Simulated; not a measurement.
# CuBSiHO: results and run times by method

CuBSiHO (SMILES O1[BH-]2[Cu-][Si+]12) has 5 atoms, and is taken here with a charge of −1 and with spin multiplicity 1. A run at the CCSD(T)/def2-SVPD level (109 basis functions) finished in 23 s, on 2 threads of an Intel Xeon Platinum 8375C (Ice Lake). Every run below took under a minute.

Neighbour distances include: Cu–Si 2.25 Å, Cu–B 2.26 Å, Si–O 1.90 Å, B–Si 1.98 Å. Single points, run with an electronic-structure code. Each run used 2 threads of an Intel Xeon Platinum 8375C (Ice Lake).

| Method | Basis | Energy (hartree) | Correlation energy (hartree) | Wall time | Notes |
| --- | --- | --- | --- | --- | --- |
| MP2 | def2-TZVPPD (209 functions) | −2029.38240 | −1.36593 | 11 s | 12 frozen orbitals |
| CCSD(T) | def2-SVPD (109 functions) | −2028.40725 | −0.83185 | 23 s | 12 frozen orbitals |

No ratio is drawn from the two times, since the runs differ in settings.

The CCSD(T)/def2-SVPD run was launched with `dft run input.yaml --threads 2 --pin off --max-ram 4350MiB --events-out events.jsonl --progress --plain --runs-dir runs`.

Times are wall-clock times, each measured once on a shared host, where other jobs can slow it. The program was a development build of December 2026, and later builds may differ in speed. Unless noted, its times include a search for a lower state from other starts. The results hold for the settings shown, and need not be converged.
